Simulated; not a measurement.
# What PBE and CCSDT(Q) cost for SiHS

SiHS has 3 atoms, and is taken here with a charge of +1 and with spin multiplicity 3, which need not be its ground state. A run at the CCSDT(Q)/cc-pVTZ level (82 basis functions) needed 29 s, on one NVIDIA H100 GPU and 2 threads of an AMD EPYC 7R13 (Zen 3).

Neighbour distances: Si–S 2.17 Å, Si–H 1.50 Å. Single points, computed with an electronic-structure code. Settings: unrestricted.

| Method | Basis | Energy (hartree) | Correlation energy (hartree) | Wall time | Hardware | Notes |
| --- | --- | --- | --- | --- | --- | --- |
| BLYP | cc-pVTZ (82 functions) | −687.92191 | – | 4.0 s | 1 thread, AMD EPYC 7R13 (Zen 3) |  |
| PBE | cc-pVTZ (82 functions) | −687.59351 | – | 4.0 s | 1 thread, AMD EPYC 7R13 (Zen 3) |  |
| r²SCAN | cc-pVTZ (82 functions) | −687.85834 | – | 11 s | 1 thread, AMD EPYC 7R13 (Zen 3) |  |
| HF | cc-pVTZ (82 functions) | −686.73392 | – | 3.6 s | 1 thread, AMD EPYC 7R13 (Zen 3) |  |
| B3LYP | cc-pVTZ (82 functions) | −687.95022 | – | 4.1 s | 1 thread, AMD EPYC 7R13 (Zen 3) |  |
| PBE0 | cc-pVTZ (82 functions) | −687.64989 | – | 4.1 s | 1 thread, AMD EPYC 7R13 (Zen 3) |  |
| ωB97M-V | cc-pVTZ (82 functions) | −687.86729 | – | 17 s | 1 thread, AMD EPYC 7R13 (Zen 3) |  |
| B2PLYP | cc-pVTZ (82 functions) | −687.66752 | – | 5.5 s | 1 thread, AMD EPYC 7R13 (Zen 3) | 10 frozen orbitals |
| RPA@PBE | cc-pVTZ (82 functions) | −687.13195 | −0.42679 | 7.5 s | 1 thread, AMD EPYC 7R13 (Zen 3) | 10 frozen orbitals |
| CCSD(T) | cc-pVTZ (82 functions) | −686.99079 | −0.25684 | 37 s | 1 thread, AMD EPYC 7R13 (Zen 3) | 10 frozen orbitals |
| CCSD(T) | def2-QZVPP (170 functions) | −687.01783 | −0.27450 | 94 s | 4 threads, Arm Neoverse V2 | 10 frozen orbitals |
| CCSDT(Q) | cc-pVTZ (82 functions) | −686.99383 | −0.25988 | 29 s | 1 × NVIDIA H100 + 2 threads, AMD EPYC 7R13 (Zen 3) | 10 frozen orbitals |

No ratio to PBE/cc-pVTZ is drawn for the higher levels, because of different hardware or settings or searches for a lower state. CCSDT(Q)/cc-pVTZ lies 3.04 millihartree below CCSD(T)/cc-pVTZ.

The CCSDT(Q)/cc-pVTZ run was launched with `dft run in.yaml --threads 2 --pin off --events-out ev --progress --plain --max-ram 24576MiB --backend cuda --devices 0, --max-vram 18GiB`.

Times are wall-clock times, each measured once on a host shared with other jobs, which makes it rough. Other jobs may have used the GPU too. The program was a development build of December 2026, and later builds may differ in speed. Unless noted, its times include a search for a lower state from other starts. The results hold for the settings shown, and need not be converged.
